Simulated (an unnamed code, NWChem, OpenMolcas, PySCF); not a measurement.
# Timings for C3H4O: PBE, CCSD(T) and more

C3H4O has 8 atoms, and is taken here with a charge of +1 and with spin multiplicity 2. A run at the CCSD(T)/def2-TZVPP level (180 basis functions) needed 87 s in the unnamed code, on 4 threads of an Arm Neoverse V2. Every run below took under five minutes.

Neighbour distances: C–O 1.19 Å, C–C 1.46 to 1.56 Å, C–H 1.09 Å. Single points, run with the unnamed code. Settings: unrestricted. Hardware for each run: 4 threads of an Arm Neoverse V2.

| Method | Basis | Energy (hartree) | Correlation energy (hartree) | Wall time | Notes |
| --- | --- | --- | --- | --- | --- |
| PBE-D4 | def2-TZVPP (180 functions) | −191.39401 | – | 1.5 s |  |
| r²SCAN-D4 | def2-TZVPP (180 functions) | −191.51233 | – | 3.3 s |  |
| B3LYP-D4 | def2-TZVPP (180 functions) | −191.62167 | – | 2.0 s |  |
| PBE0-D4 | def2-TZVPP (180 functions) | −191.39584 | – | 2.0 s |  |
| ωB97M-V | def2-TZVPP (180 functions) | −191.53573 | – | 6.5 s |  |
| B2PLYP | def2-TZVPP (180 functions) | −191.45589 | – | 3.4 s | 4 frozen orbitals |
| MP2 | def2-QZVPP (348 functions) | −191.20168 | −0.70066 | 17 s | 4 frozen orbitals |
| CCSD(T) | def2-TZVPP (180 functions) | −191.22041 | −0.72774 | 87 s | 4 frozen orbitals |

No ratio to PBE-D4/def2-TZVPP is drawn for the higher levels, because of different settings or searches for a lower state.

Neighbour distances: C–O 1.19 Å, C–C 1.46 to 1.56 Å, C–H 1.09 Å. Single points, computed with PySCF 2.14.0. Settings: 6-311+G** (112 functions); unrestricted. Each run used 1 thread of an Arm Neoverse V2.

| Method | Energy (hartree) | Notes |
| --- | --- | --- |
| PBE | −191.36719 |  |
| r²SCAN | −191.48665 |  |
| PBE0 | −191.36877 |  |
| B2PLYP | −191.40439 | 4 frozen orbitals |

The geometry is the same as just above. Single points, run with OpenMolcas 26.06. Settings: 6-311+G** (112 functions); unrestricted. Each one ran with 1 thread of an Arm Neoverse V1.

| Method | Energy (hartree) |
| --- | --- |
| PBE | −191.36719 |
| r²SCAN | −191.48663 |
| HF | −190.46504 |
| B3LYP | −191.59158 |

The geometry is the same as just above. Single points, run with NWChem 7.3.0. Settings: 6-311+G** (112 functions); unrestricted.

| Method | Energy (hartree) | Correlation energy (hartree) | Hardware | Notes |
| --- | --- | --- | --- | --- |
| PBE | −191.36719 | – | 1 thread, Intel Xeon 6975P-C (Granite Rapids) |  |
| r²SCAN | −191.48667 | – | 1 thread, Intel Xeon Platinum 8259CL (Cascade Lake) |  |
| HF | −190.46504 | – | 1 thread, Intel Xeon 6975P-C (Granite Rapids) |  |
| PBE0 | −191.36877 | – | 1 thread, Intel Xeon Platinum 8259CL (Cascade Lake) |  |
| MP2 | −191.03454 | −0.56950 | 1 thread, Intel Xeon 6975P-C (Granite Rapids) | 4 frozen orbitals |

The CCSD(T)/def2-TZVPP run was launched with `dft run in.yaml --threads 4 --pin off --events-out ev --progress --plain --max-ram 10444MiB`.

Each time is the wall time of a single run on a shared host, where other jobs can slow it. The unnamed code was a development build of December 2026, and later builds may differ in speed. Unless noted, its times include a search for a lower state from other starts. The results hold for the settings shown, and need not be converged.
